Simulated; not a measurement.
C2H9BO at 2 levels of theory: results, times and hardware

C2H9BO has 13 atoms, and is taken here as neutral and with spin multiplicity 1. A geometry optimisation at the BHLYP/def2-SVP level (101 basis functions) took 35 s, on 2 threads of an Arm Neoverse V2. Every run below took under a minute.

Neighbour distances at the start: B–C 1.56 to 1.57 Å, O–H 0.96 to 0.98 Å, C–H 1.09 to 1.10 Å, B–H 1.20 Å. No bond of normal length joins C2H7B and H2O, which come within 1.86 Å. Geometry optimisation, computed with an electronic-structure code. Settings: def2-SVP (101 functions). BHLYP took 35 s on 2 threads of an Arm Neoverse V2. Result: energy −181.46228 hartree, dipole 3.81 D.

Neighbour distances at the start: B–C 1.56 to 1.57 Å, O–H 0.97 to 0.99 Å, C–H 1.10 to 1.11 Å, B–H 1.20 Å. No bond of normal length joins C2H7B and H2O, which come within 1.86 Å. Geometry optimisation, run with an electronic-structure code. Settings: def2-SVP (101 functions). r²SCAN-D4 took 31 s on 4 threads of an Intel Xeon Platinum 8259CL (Cascade Lake). Result: energy −181.45962 hartree, dipole 3.73 D.

The BHLYP run was launched with:
    dft run input.yaml --threads 2 --pin off --max-ram 3072MiB --backend cpu --events-out ev --progress --plain --runs-dir out

Times are wall-clock times, each measured once on a host shared with other jobs, which makes it rough. The times of the program are those of a development build of December 2026. Unless noted, its times include a search for a lower state from other starts. Results belong to these settings; their convergence is not shown here.
